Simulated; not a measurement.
# Timings for Hf31NbO64: PBE, HSE06 and more

The system is a supercell of composition Hf31NbO64. A run at the HSE06 level (96 atoms, 1×1×1 k mesh) took 2.1 min, on one NVIDIA H100 GPU and 4 threads of an AMD EPYC 7R13 (Zen 3), building on an earlier run. Every run below took under five minutes.

Cell: 96 atoms, edges of 10.323, 10.425 and 10.705 Å, angles of 90°, 99.7° and 90°, 11.83 Å³ per atom. Single points with forces, computed with an electronic-structure code. Settings: a 1×1×1 k mesh; spin-polarised; total moment held. Each one ran with one NVIDIA H100 GPU and 4 threads of an AMD EPYC 7R13 (Zen 3).
- PBE (plane waves to 420 eV with PAW (an earlier set); started from an earlier run): 5.8 s; gap 0.37 eV, largest force 0.029 eV/Å, net moment 1.00 μB
- r²SCAN (plane waves to 500 eV with PAW (an earlier set)): 16 s; gap 0.74 eV, largest force 0.206 eV/Å, net moment 1.00 μB
- HSE06 (plane waves to 420 eV with PAW (an earlier set); started from an earlier run; also populations, field gradients and analysis of states): 2.1 min; gap 2.03 eV, largest force 0.283 eV/Å, net moment 1.00 μB

No ratio to PBE is drawn for r²SCAN or HSE06, since the runs differ in settings. From PBE to HSE06 the gap goes from 0.37 to 2.03 eV.

Times are wall-clock times, each measured once on a host shared with other jobs, which makes it rough. Other jobs may have used the GPU too. The program was a development build of December 2026, and later builds may differ in speed. With spin, its times can include a search for a lower state. Gaps lie between the cell's highest filled and lowest empty level on the k mesh. The results hold for the settings shown, and need not be converged.
